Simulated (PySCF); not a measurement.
# C6H7O2: results and run times by method

C6H7O2 (SMILES CC=C=C(C)C(=O)[O-]) has 15 atoms, and is taken here with a charge of −1 and with spin multiplicity 1. An NMR calculation at the PBE0/pcSseg-1 level (171 basis functions) took 34 s in PySCF, on 1 thread of an Intel Xeon at 2.7 GHz. Every run below took under a minute.

Neighbour distances: C–O 1.23 Å, C–C 1.28 to 1.60 Å, C–H 1.09 Å. NMR calculations, run with PySCF 2.14.0 (with in-house routines). Settings: density fitting. Each one ran with 1 thread of an Intel Xeon at 2.7 GHz.
- B97-D (pcSseg-1, 171 functions; also field gradients and a triplet excitation): 45 s; mean C shielding 85.1 ppm, mean H shielding 29.64 ppm, HOMO–LUMO gap 3.83 eV
- B3LYP (pcseg-1, 147 functions): 21 s; mean C shielding 93.0 ppm, mean H shielding 29.77 ppm, HOMO–LUMO gap 5.43 eV
- PBE0 (pcSseg-1, 171 functions; also field gradients): 34 s; mean C shielding 86.2 ppm, mean H shielding 29.56 ppm, HOMO–LUMO gap 5.95 eV

No ratio to B97-D/pcSseg-1 is drawn for B3LYP/pcseg-1 or PBE0/pcSseg-1, since the runs differ in settings.

Times are wall-clock times, each measured once on a shared host, where other jobs can slow it. Results belong to these settings; their convergence is not shown here.
